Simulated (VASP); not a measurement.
# The cost of calculations on K3SiF7

The system is a periodic cell of composition K3SiF7. A run at the r²SCAN level (22 atoms, 3×3×4 k mesh) finished in 14 min in VASP, with 1 MPI rank on an Intel Xeon Platinum 8488C (Sapphire Rapids).

Cell: 22 atoms, space group P4/mbm, edges of 7.610, 7.610 and 5.506 Å, angles of 90°, 14.49 Å³ per atom. Single points with forces, stress and field gradients, computed with VASP 6.6.1. Settings: a 3×3×4 k mesh; no spin polarisation.
- PBE (plane waves to 520 eV with PAW (F, K_sv, Si)): 7.9 min with 1 MPI rank on an Intel Xeon 6975P-C (Granite Rapids); gap 6.37 eV, pressure 4.0 GPa, largest force 0.440 eV/Å
- r²SCAN (plane waves to 580 eV with PAW (F, K_sv, Si)): 14 min with 1 MPI rank on an Intel Xeon Platinum 8488C (Sapphire Rapids); gap 7.17 eV, pressure 0.1 GPa, largest force 0.026 eV/Å

No cost ratio is given, since the runs differ in hardware and settings. The time of r²SCAN includes a first step with PBE, which took 4.3 min.

Each step of the r²SCAN run was launched with `mpirun -np 1 vasp_std > vasp.out`.

Each time is the wall time of a single run on a shared host, where other jobs can slow it. Gaps are read on the k mesh, which can miss the band edges. The results hold for the settings shown, and need not be converged.
